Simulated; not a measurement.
# How long does PBE0 take for InH5SO3?

InH5SO3 (SMILES [OH][In-]([OH])([OH])[SH2+]) has 10 atoms, and is taken here as neutral and with spin multiplicity 3, which need not be its ground state. A run at the PBE0/def2-SVPD level (168 basis functions) needed 46 s, on 2 threads of an Arm Neoverse V2.

Neighbour distances: In–S 2.76 Å, In–O 2.00 to 2.05 Å, S–H 1.35 to 1.40 Å, O–H 0.96 Å. Single point, run with an electronic-structure code. Settings: def2-SVPD (168 functions); unrestricted; core potential. PBE0 took 46 s on 2 threads of an Arm Neoverse V2. Result: energy −816.21504 hartree.

Another geometry was used too. Neighbour distances: In–S 2.66 Å, In–O 1.94 to 1.97 Å, S–H 1.33 Å, O–H 0.95 to 0.96 Å. Single point, computed with an electronic-structure code. Settings: def2-SVP (111 functions); unrestricted; no search from other starts; core potential. r²SCAN-D4 took 10 s on 2 threads of an Arm Neoverse V2. Result: energy −816.48385 hartree.

The PBE0/def2-SVPD run was launched with `dft run input.yaml --threads 2 --pin off --max-ram 5220MiB --events-out events.jsonl --progress --plain --runs-dir runs`.

Times are wall-clock times, each measured once on a host shared with other jobs, which makes it rough. The program was a development build of December 2026, and later builds may differ in speed. Unless noted, its times include a search for a lower state from other starts. The results hold for the settings shown, and need not be converged.
